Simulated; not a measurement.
# The cost of calculations on Hf16Si15O64

The system is a supercell of composition Hf16Si15O64 with a charge of −2 per cell. A run at the r²SCAN level (95 atoms, 1×1×1 k mesh) took 6.0 s, on one NVIDIA H100 GPU and 4 threads of an AMD EPYC 7R13 (Zen 3). Every run below took under ten seconds.

Cell: 95 atoms, edges of 11.159 Å, angles of 106.9°, 106.9° and 114.8°, 11.19 Å³ per atom. Single points with forces, run with an electronic-structure code. Settings: a 1×1×1 k mesh; spin-polarised; total moment held. Hardware for each run: one NVIDIA H100 GPU and 4 threads of an AMD EPYC 7R13 (Zen 3).

| Method | Basis | Gap (eV) | Largest force (eV/Å) | Net moment (μB) | Wall time | Notes |
| --- | --- | --- | --- | --- | --- | --- |
| PBE | PAW (an earlier set), 420 eV | 0.22 | 0.031 | 2.00 | 3.2 s | started from an earlier run |
| r²SCAN | PAW (an earlier set), 500 eV | 0.61 | 0.640 | 2.00 | 6.0 s |  |

No ratio is drawn from the two times, since the runs differ in settings.

Each time is the wall time of a single run on a host shared with other jobs, which makes it rough. Other jobs may have used the GPU too. The times of the program are those of a development build of December 2026. With spin, its times can include a search for a lower state. Gaps lie between the cell's highest filled and lowest empty level on the k mesh. The 1×1×1 mesh is coarse, and a denser one would cost more. The results hold for the settings shown, and need not be converged.
